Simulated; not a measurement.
# CH5AsS: results and run times by method

CH5AsS has 8 atoms, and is taken here as neutral and with spin multiplicity 3, which need not be its ground state. A run at the PBE0-D4/def2-TZVP level (146 basis functions) took 2.4 s, on 4 threads of an Intel Xeon 6975P-C (Granite Rapids). Every run below took under ten seconds.

Neighbour distances: As–S 2.23 Å, C–S 1.81 Å, As–H 1.52 Å, C–H 1.09 Å. Single points, run with an electronic-structure code. Settings: def2-TZVP (146 functions); unrestricted; no search from other starts. Each run used 4 threads of an Intel Xeon 6975P-C (Granite Rapids).
- PBE-D4 (started from an earlier run): 1.3 s; energy −2674.49713 hartree
- r²SCAN-D4 (started from an earlier run): 2.3 s; energy −2674.99530 hartree
- PBE0-D4: 2.4 s; energy −2674.59772 hartree

No ratio to PBE-D4 is drawn for r²SCAN-D4 or PBE0-D4, because of different settings or a start from an earlier run.

The PBE0-D4 run was launched with `dft run in.yaml --threads 4 --pin off --events-out ev --progress --plain --max-ram 3916MiB`.

Times are wall-clock times, each measured once on a host shared with other jobs, which makes it rough. The program was a development build of December 2026, and later builds may differ in speed. Results belong to these settings; their convergence is not shown here.
